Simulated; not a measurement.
How long does HSE06 take for YW23Se47?

The system is a supercell of composition YW23Se47 with a charge of +1 per cell. A run at the HSE06 level (71 atoms, 1×1×1 shifted k mesh) finished in 95 s, on one NVIDIA H100 GPU and 4 threads of an AMD EPYC 7R13 (Zen 3).

Cell: 71 atoms, edges of 11.258, 11.258 and 12.826 Å, angles of 90°, 90° and 120°, 19.83 Å³ per atom. Single points with forces, run with an electronic-structure code. Settings: a 1×1×1 shifted k mesh; no spin polarisation. Each run used one NVIDIA H100 GPU and 4 threads of an AMD EPYC 7R13 (Zen 3).

Method  Basis                         Gap (eV)  Largest force (eV/Å)  Wall time
r²SCAN  PAW (an earlier set), 500 eV  0.33      0.408                 15 s
HSE06   PAW (an earlier set), 420 eV  –         0.602                 95 s

No cost ratio is given, since the runs differ in settings. At one k point in this cell, the results of HSE06 may be off.

Each time is the wall time of a single run on a shared host, where other jobs can slow it. Other jobs may have used the GPU too. The program was a development build of December 2026, and later builds may differ in speed. Gaps lie between the cell's highest filled and lowest empty level on the k mesh. Results belong to these settings; their convergence is not shown here.
